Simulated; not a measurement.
SnSi3H9F: results and run times by method

SnSi3H9F (SMILES [F][Sn]([SiH3])([SiH3])[SiH3]) has 14 atoms, and is taken here as neutral and with spin multiplicity 1. A run at the CCSD(T)/def2-SVP level (139 basis functions) finished in 18 s, on 4 threads of an Arm Neoverse V2. Every run below took under a minute.

Neighbour distances: Sn–Si 2.57 Å, Sn–F 1.95 Å, Si–H 1.49 Å. Single points, computed with an electronic-structure code. Settings: core potential. Hardware for each run: 4 threads of an Arm Neoverse V2.

Method      Basis                       Energy (hartree)  Correlation energy (hartree)  HOMO–LUMO gap (eV)  Dipole (D)  Wall time  Notes
LDA         def2-TZVPP (333 functions)  −1183.60219       –                             4.38                –           2.0 s
revPBE-D4   def2-TZVPP (333 functions)  −1187.99946       –                             4.53                –           3.4 s
B97M-V      def2-TZVPP (333 functions)  −1187.88245       –                             4.87                –           15 s
r²SCAN-D4   def2-TZVPP (333 functions)  −1188.09976       –                             4.90                2.59        7.5 s      also forces
HSE06-D4    def2-TZVPP (333 functions)  −1187.66102       –                             5.54                –           7.5 s
PBE0-D4     def2-TZVPP (333 functions)  −1187.68824       –                             6.29                –           6.5 s
r²SCANh-D4  def2-TZVPP (333 functions)  −1188.07842       –                             5.56                –           9.5 s
PBE-QIDH    def2-TZVPP (333 functions)  −1187.21218       –                             –                   –           11 s       20 frozen orbitals
MP2         def2-TZVPP (333 functions)  −1185.90194       −0.96114                      –                   –           7.0 s      20 frozen orbitals
RPA@PBE     def2-TZVPP (333 functions)  −1186.47980       −1.62886                      –                   –           11 s       20 frozen orbitals
CCSD(T)     def2-SVP (139 functions)    −1185.19351       −0.70048                      –                   –           18 s       20 frozen orbitals

At the same numerical settings on the same kind of machine, PBE-QIDH/def2-TZVPP took about 5.5 times as long as LDA/def2-TZVPP, MP2/def2-TZVPP about 3.5 times and RPA@PBE/def2-TZVPP about 5.5 times. No ratio to LDA/def2-TZVPP is drawn for r²SCAN-D4/def2-TZVPP or CCSD(T)/def2-SVP, since the runs differ in settings.

The CCSD(T)/def2-SVP run was launched with:
    dft run in.yaml --threads 4 --pin off --events-out ev --progress --plain --max-ram 11315MiB

Times are wall-clock times, each measured once on a shared host, where other jobs can slow it. The times of the program are those of a development build of December 2026. Unless noted, its times include a search for a lower state from other starts. Results belong to these settings; their convergence is not shown here.
